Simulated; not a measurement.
# Timings for C4H8GeSi: r²SCAN, CCSD(T) and more

C4H8GeSi (SMILES C#C[SiH2][GeH2][CH]=C) has 14 atoms, and is taken here as neutral and with spin multiplicity 1. A run at the CCSD(T)/def2-SVP level (146 basis functions) took 77 s, on 2 threads of an Intel Xeon at 2.5 GHz (Skylake/Cascade Lake).

Neighbour distances include: Ge–Si 2.40 Å, Ge–C 1.96 Å, Si–C 1.84 Å, C–C 1.23 to 1.35 Å. Single points, computed with an electronic-structure code. Each one ran with 2 threads of an Intel Xeon at 2.5 GHz (Skylake/Cascade Lake).
- MP2 (def2-TZVPP, 326 functions; 18 frozen orbitals): 48 s; energy −2521.42384 hartree, correlation energy −1.00958 hartree
- CCSD(T) (def2-SVP, 146 functions; 18 frozen orbitals): 77 s; energy −2520.81402 hartree, correlation energy −0.93992 hartree

No ratio is drawn from the two times, since the runs differ in settings.

Another geometry was used too. Neighbour distances include: Ge–Si 2.35 Å, Ge–C 1.95 Å, Si–C 1.85 Å, C–C 1.20 to 1.32 Å. Single point, computed with an electronic-structure code. Settings: def2-SVP (146 functions); no search from other starts. r²SCAN-D4 took 5.7 s on 2 threads of an Intel Xeon at 2.5 GHz (Skylake/Cascade Lake). Result: energy −2523.03810 hartree, HOMO–LUMO gap 5.93 eV.

The CCSD(T)/def2-SVP run was launched with `dft run input.yaml --threads 2 --pin off --max-ram 5220MiB --events-out events.jsonl --progress --plain --runs-dir runs`.

Each time is the wall time of a single run on a shared host, where other jobs can slow it. The times of the program are those of a development build of December 2026. Unless noted, its times include a search for a lower state from other starts. The results hold for the settings shown, and need not be converged.
